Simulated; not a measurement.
# The cost of calculations on CH6InSi2

CH6InSi2 has 10 atoms, and is taken here with a charge of +1 and with spin multiplicity 1. A run at the r²SCAN-D4/def2-SVP level (106 basis functions) needed 2.7 s, on 2 threads of an Intel Xeon Platinum 8259CL (Cascade Lake). Every run below took under ten seconds.

Neighbour distances: In–C 2.62 Å, Si–C 1.80 to 1.92 Å, Si–H 1.46 to 1.49 Å, C–H 1.10 Å. Single points, computed with an electronic-structure code. Each one ran with 2 threads of an Intel Xeon Platinum 8259CL (Cascade Lake).

| Method | Basis | Energy (hartree) | HOMO–LUMO gap (eV) | Wall time | Notes |
| --- | --- | --- | --- | --- | --- |
| r²SCAN-D4 | def2-SVP (106 functions) | −810.34734 | 3.17 | 2.7 s | no search from other starts; core potential |
| HF | STO-3G (56 functions) | −6294.77682 | – | 0.87 s |  |

No cost ratio is given, since the runs differ in settings.

The r²SCAN-D4/def2-SVP run was launched with `dft run input.yaml --threads 2 --pin off --max-ram 4350MiB --events-out events.jsonl --progress --plain --runs-dir runs`.

Times are wall-clock times, each measured once on a shared host, where other jobs can slow it. The times of the program are those of a development build of December 2026. Unless noted, its times include a search for a lower state from other starts. Results belong to these settings; their convergence is not shown here.
